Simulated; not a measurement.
# How long does r²SCAN take for CH7OSbSi?

CH7OSbSi (SMILES CO.[SiH2]=[SbH]) has 11 atoms, and is taken here as neutral and with spin multiplicity 1. A run at the r²SCAN-D4/def2-SVP level (107 basis functions) finished in 2.2 s, on 2 threads of an Arm Neoverse V1. Every run below took under ten seconds.

Neighbour distances include: Si–Sb 2.02 Å, C–O 1.35 Å, Sb–H 1.98 Å, Si–H 1.09 Å. No bond of normal length joins CH4O and SiSbH3, which come within 1.16 Å. Single points, computed with an electronic-structure code. Hardware for each run: 2 threads of an Arm Neoverse V1.
- r²SCAN-D4 (def2-SVP, 107 functions; no search from other starts; core potential): 2.2 s; energy −646.74815 hartree
- HF (STO-3G, 53 functions): 0.40 s; energy −6651.87850 hartree

No cost ratio is given, since the runs differ in settings.

The r²SCAN-D4/def2-SVP run was launched with `dft run input.yaml --threads 2 --pin off --max-ram 4350MiB --events-out events.jsonl --progress --plain --runs-dir runs`.

Each time is the wall time of a single run on a shared host, where other jobs can slow it. The times of the program are those of a development build of December 2026. Unless noted, its times include a search for a lower state from other starts. Results belong to these settings; their convergence is not shown here.
